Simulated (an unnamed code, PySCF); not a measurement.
# What r²SCAN cost for C5H4ClN3

C5H4ClN3 (SMILES C=Cc1cnnc(Cl)n1) has 13 atoms, and is taken here as neutral and with spin multiplicity 1.

Neighbour distances include: C–Cl 1.70 Å, N–N 1.30 Å, C–N 1.32 to 1.33 Å, C–C 1.33 to 1.45 Å. Single points, computed with the unnamed code. Each run used 4 threads of an Arm Neoverse V1.
- r²SCAN-D4 (def2-SVP, 150 functions; no search from other starts): 2.3 s; energy −816.68672 hartree
- HF (STO-3G, 53 functions): 0.24 s; energy −805.03810 hartree

No ratio is drawn from the two times, since the runs differ in settings.

Neighbour distances include: C–Cl 1.70 Å, N–N 1.30 Å, C–N 1.32 to 1.33 Å, C–C 1.33 to 1.45 Å. NMR calculation with field gradients and a triplet excitation, run with PySCF 2.14.0 (with in-house routines). Settings: pcSseg-1 (180 functions); density fitting; PBE0. Result: mean C shielding 34.4 ppm, mean H shielding 24.11 ppm, HOMO–LUMO gap 4.44 eV.

The r²SCAN-D4/def2-SVP run was launched with `dft run input.yaml --threads 4 --pin off --max-ram 7830MiB --events-out events.jsonl --progress --plain --runs-dir runs`.

Each time is the wall time of a single run on a shared host, where other jobs can slow it. The unnamed code was a development build of December 2026, and later builds may differ in speed. Unless noted, its times include a search for a lower state from other starts. Results belong to these settings; their convergence is not shown here.
